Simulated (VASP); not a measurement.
# How long does HSE06 take for Al4Ge8As4?

The system is an interface cell of composition Al4Ge8As4. A run at the HSE06 level (16 atoms, 4×3×1 k mesh) finished in 39 min in VASP, on one NVIDIA H100 GPU and 4 MPI ranks on an AMD EPYC 7R13 (Zen 3).

Cell: 16 atoms, edges of 4.012, 5.674 and 16.093 Å, angles of 90°. Single points with forces and stress, run with VASP 6.6.1. Settings: plane waves to 410 eV with PAW (Al, As, Ge_d); no spin polarisation.

| Method | k mesh | Gap (eV) | Largest force (eV/Å) | Wall time | Hardware | Notes |
| --- | --- | --- | --- | --- | --- | --- |
| PBEsol | 6×4×2 | 0.59 | 0.026 | 11 min | 1 MPI rank, Intel Xeon |  |
| HSE06 | 4×3×1 | 1.29 | 0.055 | 39 min | 1 × NVIDIA H100 + 4 MPI ranks, AMD EPYC 7R13 (Zen 3) | PRECFOCK = Fast |

No cost ratio is given, since the runs differ in hardware and settings. The time of HSE06 includes a first step with PBE, which took 84 s. A busy host probably lengthened the run of HSE06.

Each step of the HSE06 run was launched with `mpirun -np 4 vasp_std > vasp.out`.

Times are wall-clock times, each measured once on a host shared with other jobs, which makes it rough. Other jobs may have used the GPU too. Gaps lie between the cell's highest filled and lowest empty level on the k mesh. The results hold for the settings shown, and need not be converged.
